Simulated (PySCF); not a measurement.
# The cost of calculations on C7H7N

C7H7N (SMILES N#CCC#CC1CC1) has 15 atoms, and is taken here as neutral and with spin multiplicity 1. A TDDFT calculation at the PBE0/def2-SVPD level (216 basis functions) took 31 s in PySCF, on 1 thread of an Arm Neoverse V1. Every run below took under a minute.

Neighbour distances: C–N 1.14 Å, C–C 1.20 to 1.51 Å, C–H 1.08 to 1.10 Å. TDDFT calculations with polarisability, computed with PySCF 2.14.0 (with in-house routines). Settings: density fitting. Hardware for each run: 1 thread of an Arm Neoverse V1.

| Method | Basis | Lowest singlet excitation (eV) | HOMO–LUMO gap (eV) | Wall time | Notes |
| --- | --- | --- | --- | --- | --- |
| CAM-B3LYP | 6-31G (86 functions) | 6.40 | 10.31 | 12 s | 3 singlets and 5 triplets; continuum solvent, acetonitrile |
| PBE0 | def2-SVPD (216 functions) | 6.03 | 7.65 | 31 s | 6 singlets and 2 triplets |

No ratio is drawn from the two times, since the runs differ in settings.

Times are wall-clock times, each measured once on a shared host, where other jobs can slow it. The results hold for the settings shown, and need not be converged.
